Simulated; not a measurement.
# Al2H2Cl2: results and run times by method

Al2H2Cl2 has 6 atoms, and is taken here as neutral and with spin multiplicity 1. A run at the CCSD(T)/def2-TZVPP level (196 basis functions) finished in 44 s, on 2 threads of an Intel Xeon Platinum 8259CL (Cascade Lake). Every run below took under a minute.

Neighbour distances: Al–Cl 2.09 to 2.38 Å, Al–Al 2.52 Å, Al–H 1.58 Å. Single points, computed with an electronic-structure code. Settings: def2-TZVPP (196 functions). Hardware for each run: 2 threads of an Intel Xeon Platinum 8259CL (Cascade Lake).

| Method | Energy (hartree) | Correlation energy (hartree) | HOMO–LUMO gap (eV) | Wall time | Notes |
| --- | --- | --- | --- | --- | --- |
| PBE-D4 | −1405.97415 | – | – | 3.3 s |  |
| r²SCAN-D4 | −1406.50770 | – | – | 6.0 s |  |
| B3LYP-D4 | −1406.70558 | – | – | 4.9 s |  |
| PBE0-D4 | −1406.09389 | – | 5.15 | 5.5 s |  |
| ωB97M-V | −1406.54144 | – | – | 15 s |  |
| CCSD(T) | −1404.76816 | −0.60778 | – | 44 s | 20 frozen orbitals |

On like hardware and at like settings, r²SCAN-D4 took about 1.8 times as long as PBE-D4, ωB97M-V about 4.5 times and CCSD(T) about 13 times.

The CCSD(T) run was launched with `dft run in.yaml --threads 2 --pin off --events-out ev --progress --plain --max-ram 4352MiB`.

Each time is the wall time of a single run on a host shared with other jobs, which makes it rough. The times of the program are those of a development build of December 2026. Unless noted, its times include a search for a lower state from other starts. Results belong to these settings; their convergence is not shown here.
